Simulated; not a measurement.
# Timings for C2H10GaNSi: r²SCAN, CCSD(T) and more

C2H10GaNSi has 15 atoms, and is taken here as neutral and with spin multiplicity 1. A run at the CCSD(T)/def2-SVP level (142 basis functions) needed 38 s, on 2 threads of an Intel Xeon Platinum 8488C (Sapphire Rapids). Every run below took under a minute.

Neighbour distances include: Ga–Si 2.40 Å, Ga–N 2.17 Å, Ga–C 1.97 to 1.98 Å, C–N 1.50 Å. Single points, run with an electronic-structure code. Hardware for each run: 2 threads of an Intel Xeon Platinum 8488C (Sapphire Rapids).

| Method | Basis | Energy (hartree) | Correlation energy (hartree) | Wall time | Notes |
| --- | --- | --- | --- | --- | --- |
| MP2 | def2-TZVPP (323 functions) | −2349.17143 | −0.94013 | 12 s | 17 frozen orbitals |
| CCSD(T) | def2-SVP (142 functions) | −2348.59877 | −0.86981 | 38 s | 17 frozen orbitals |

No ratio is drawn from the two times, since the runs differ in settings.

Another geometry was used too. Neighbour distances include: Ga–Si 2.40 Å, Ga–N 2.24 Å, Ga–C 2.04 to 2.05 Å, C–N 1.52 Å. Single point, run with an electronic-structure code. Settings: def2-SVP (142 functions); no search from other starts. r²SCAN-D4 took 2.7 s on 2 threads of an Intel Xeon Platinum 8488C (Sapphire Rapids). Result: energy −2350.75389 hartree, HOMO–LUMO gap 4.85 eV.

The CCSD(T)/def2-SVP run was launched with `dft run input.yaml --threads 2 --pin off --max-ram 5220MiB --events-out events.jsonl --progress --plain --runs-dir runs`.

Times are wall-clock times, each measured once on a host shared with other jobs, which makes it rough. The program was a development build of December 2026, and later builds may differ in speed. Unless noted, its times include a search for a lower state from other starts. The results hold for the settings shown, and need not be converged.
